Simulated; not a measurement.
# Timings for C4H16N4Ti: PBE and PBE0

C4H16N4Ti has 25 atoms, and is taken here with a charge of +1 and with spin multiplicity 2. A run at the PBE0-D4/def2-TZVP level (389 basis functions) took 83 s, on 4 threads of an Arm Neoverse V2. Every run below took under five minutes.

Neighbour distances include: Ti–N 1.90 to 1.91 Å, Ti–C 2.81 to 2.82 Å, C–N 1.44 to 1.45 Å, N–H 1.03 Å. Single points, computed with an electronic-structure code. Settings: def2-TZVP (389 functions); unrestricted; no search from other starts. Each run used 4 threads of an Arm Neoverse V2.
- PBE-D4 (started from an earlier run): 18 s; energy −1229.84520 hartree
- PBE0-D4: 83 s; energy −1229.86456 hartree

No ratio is drawn from the two times, since the runs differ in settings.

The PBE0-D4 run was launched with `dft run in.yaml --threads 4 --pin off --events-out ev --progress --plain --max-ram 6963MiB`.

Times are wall-clock times, each measured once on a shared host, where other jobs can slow it. The program was a development build of December 2026, and later builds may differ in speed. Results belong to these settings; their convergence is not shown here.
